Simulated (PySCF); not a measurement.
# C6H9NO2: results and run times by method

C6H9NO2 (SMILES CC1COCOC1C#N) has 18 atoms, and is taken here as neutral and with spin multiplicity 1. An NMR calculation at the PBE0/pcSseg-1 level (198 basis functions) needed 46 s in PySCF, on 1 thread of an Intel Xeon Platinum 8259CL (Cascade Lake). Every run below took under a minute.

Neighbour distances: C–O 1.39 to 1.42 Å, C–N 1.14 Å, C–C 1.46 to 1.55 Å, C–H 1.09 to 1.11 Å. NMR calculations with field gradients, computed with PySCF 2.14.0 (with in-house routines). Settings: density fitting. Each run used 1 thread of an Intel Xeon Platinum 8259CL (Cascade Lake).
- OPBE (6-31G, 99 functions): 36 s; mean C shielding 137.7 ppm, mean H shielding 29.66 ppm, HOMO–LUMO gap 5.57 eV
- PBE0 (pcSseg-1, 198 functions): 46 s; mean C shielding 119.2 ppm, mean H shielding 28.62 ppm, HOMO–LUMO gap 8.25 eV

No cost ratio is given, since the runs differ in settings.

Times are wall-clock times, each measured once on a shared host, where other jobs can slow it. Results belong to these settings; their convergence is not shown here.
